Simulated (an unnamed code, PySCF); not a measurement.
The cost of calculations on NbCl4

NbCl4 (SMILES [Cl][Nb]([Cl])([Cl])[Cl]) has 5 atoms, and is taken here as neutral and with spin multiplicity 2. A run at the CCSD(T)/def2-TZVPP level (224 basis functions) finished in 37 s in the unnamed code, on one NVIDIA H100 GPU and 2 threads of an AMD EPYC 7R13 (Zen 3).

Neighbour distances: Nb–Cl 2.26 Å. Single points, computed with the unnamed code. Settings: unrestricted; core potential.

Method      Basis                       Energy (hartree)  Correlation energy (hartree)  Wall time  Hardware                                            Notes
BLYP-D4     def2-TZVPP (224 functions)  −1898.07655       –                             34 s       2 threads, AMD EPYC 7R13 (Zen 3)
revPBE-D4   def2-TZVPP (224 functions)  −1897.81991       –                             27 s       2 threads, AMD EPYC 7R13 (Zen 3)
B97M-V      def2-TZVPP (224 functions)  −1897.62761       –                             86 s       2 threads, AMD EPYC 7R13 (Zen 3)
r²SCAN-D4   def2-TZVPP (224 functions)  −1898.01099       –                             72 s       2 threads, AMD EPYC 7R13 (Zen 3)                    also forces
HSE06-D4    def2-TZVPP (224 functions)  −1897.44887       –                             69 s       2 threads, AMD EPYC 7R13 (Zen 3)
PBE0-D4     def2-TZVPP (224 functions)  −1897.48026       –                             61 s       2 threads, AMD EPYC 7R13 (Zen 3)
r²SCANh-D4  def2-TZVPP (224 functions)  −1897.98391       –                             91 s       2 threads, AMD EPYC 7R13 (Zen 3)
PBE-QIDH    def2-TZVPP (224 functions)  −1897.07863       –                             59 s       2 threads, AMD EPYC 7R13 (Zen 3)                    20 frozen orbitals
MP2         def2-QZVPP (361 functions)  −1896.03950       −1.29684                      21 s       1 × NVIDIA H100 + 2 threads, AMD EPYC 7R13 (Zen 3)  20 frozen orbitals
RPA@PBE     def2-TZVPP (224 functions)  −1896.44704       −1.85301                      43 s       2 threads, AMD EPYC 7R13 (Zen 3)                    20 frozen orbitals
CCSD(T)     def2-TZVPP (224 functions)  −1895.96633       −1.27948                      37 s       1 × NVIDIA H100 + 2 threads, AMD EPYC 7R13 (Zen 3)  20 frozen orbitals

No ratio to BLYP-D4/def2-TZVPP is drawn for the higher levels, because of different hardware or settings or searches for a lower state.

Neighbour distances: Nb–Cl 2.26 Å. Single points, computed with PySCF 2.14.0. Settings: unrestricted; density fitting; core potential. Each run used 2 threads of an Intel Xeon Platinum 8488C (Sapphire Rapids).

Method     Basis                       Energy (hartree)  Correlation energy (hartree)  Notes
PBE-D4     def2-TZVPP (224 functions)  −1897.37532       –
r²SCAN-D4  def2-TZVPP (224 functions)  −1898.01126       –
ωB97M-V    def2-TZVPP (224 functions)  −1897.90804       –
B2PLYP     def2-TZVPP (224 functions)  −1897.48671       –                             20 frozen orbitals
MP2        def2-TZVPP (224 functions)  −1895.86003       −1.17327                      20 frozen orbitals
CCSD(T)    def2-SVP (103 functions)    −1894.91055       −0.87537                      20 frozen orbitals

The CCSD(T)/def2-TZVPP run was launched with:
    dft run in.yaml --threads 2 --pin off --events-out ev --progress --plain --max-ram 32768MiB --backend cuda --devices 0, --max-vram 18GiB

Each time is the wall time of a single run on a shared host, where other jobs can slow it. Other jobs may have used the GPU too. The unnamed code was a development build of December 2026, and later builds may differ in speed. Unless noted, its times include a search for a lower state from other starts. Results belong to these settings; their convergence is not shown here.
